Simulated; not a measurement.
# The cost of calculations on Ga8Sb5As3

The system is a periodic cell of composition Ga8Sb5As3. A run at the HSE06+SOC level (64 atoms, 1×1×1 k mesh) took 12 min, on one NVIDIA GB300 GPU and 8 threads of an Arm Neoverse V2.

Cell: 64 atoms, space group P1, edges of 11.882 Å, angles of 90°, 26.21 Å³ per atom. Single point with forces, populations and analysis of states, run with an electronic-structure code. Settings: plane waves to 420 eV with PAW; a 1×1×1 k mesh; noncollinear spin. HSE06+SOC took 12 min on one NVIDIA GB300 GPU and 8 threads of an Arm Neoverse V2. Result: gap 0.66 eV, largest force 0.088 eV/Å.

Starting cell: 64 atoms, space group P1, edges of 11.882 Å, angles of 90°, 26.21 Å³ per atom. Its atoms' positions may differ from those above. Relaxation of the atoms and part of the cell, computed with an electronic-structure code. Further output: populations. Settings: plane waves to 420 eV with PAW; a 1×1×1 shifted k mesh; no spin polarisation; symmetry off. PBEsol took 12 s on one NVIDIA GB300 GPU and 8 threads of an Arm Neoverse V2. Result: relaxed volume 26.21 Å³/atom, gap 0.75 eV.

Times are wall-clock times, each measured once on a host shared with other jobs, which makes it rough. Other jobs may have used the GPU too. The times of the program are those of a development build of December 2026. With spin, its times can include a search for a lower state. Gaps are read on the k mesh, which can miss the band edges. The results hold for the settings shown, and need not be converged.
